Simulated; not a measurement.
# WN3H4Cl at 11 levels of theory: results, times and hardware

WN3H4Cl (SMILES [NH]=[W](=[NH])([NH2])[Cl]) has 9 atoms, and is taken here as neutral and with spin multiplicity 1. A run at the CCSD(T)/def2-TZVPP level (247 basis functions) needed 4.2 min, on 4 threads of an Arm Neoverse V2. Every run below took under five minutes.

Neighbour distances: W–Cl 2.30 Å, W–N 1.75 to 1.94 Å, N–H 1.01 Å. Single points, computed with an electronic-structure code. Settings: core potential. Each one ran with 4 threads of an Arm Neoverse V2.

| Method | Basis | Energy (hartree) | Correlation energy (hartree) | HOMO–LUMO gap (eV) | Dipole (D) | Wall time | Notes |
| --- | --- | --- | --- | --- | --- | --- | --- |
| LDA | def2-TZVPP (247 functions) | −691.28069 | – | 4.46 | – | 1.1 s |  |
| revPBE-D4 | def2-TZVPP (247 functions) | −694.17536 | – | 4.50 | – | 2.0 s |  |
| B97M-V | def2-TZVPP (247 functions) | −694.05526 | – | 4.96 | – | 8.5 s |  |
| r²SCAN-D4 | def2-TZVPP (247 functions) | −694.12956 | – | 4.86 | 3.21 | 4.8 s | also forces |
| HSE06-D4 | def2-TZVPP (247 functions) | −693.83635 | – | 5.77 | – | 3.0 s |  |
| PBE0-D4 | def2-TZVPP (247 functions) | −693.85297 | – | 6.54 | – | 2.6 s |  |
| r²SCAN0-D4 | def2-TZVPP (247 functions) | −694.02397 | – | 6.80 | – | 4.9 s |  |
| B2PLYP | def2-TZVPP (247 functions) | −693.83814 | – | – | – | 5.5 s | 8 frozen orbitals |
| MP2 | def2-QZVPP (442 functions) | −693.25137 | −1.46915 | – | – | 18 s | 8 frozen orbitals |
| RPA@PBE | def2-TZVPP (247 functions) | −693.64910 | −1.96477 | – | – | 6.0 s | 8 frozen orbitals |
| CCSD(T) | def2-TZVPP (247 functions) | −693.14582 | −1.38531 | – | – | 4.2 min | 8 frozen orbitals |

At the same numerical settings on the same kind of machine, B2PLYP/def2-TZVPP took about 4.8 times as long as LDA/def2-TZVPP, RPA@PBE/def2-TZVPP about 5.2 times and CCSD(T)/def2-TZVPP about 220 times. No ratio to LDA/def2-TZVPP is drawn for r²SCAN-D4/def2-TZVPP or MP2/def2-QZVPP, since the runs differ in settings.

The CCSD(T)/def2-TZVPP run was launched with `dft run in.yaml --threads 4 --pin off --events-out ev --progress --plain --max-ram 10444MiB`.

Each time is the wall time of a single run on a shared host, where other jobs can slow it. The times of the program are those of a development build of December 2026. Unless noted, its times include a search for a lower state from other starts. The results hold for the settings shown, and need not be converged.
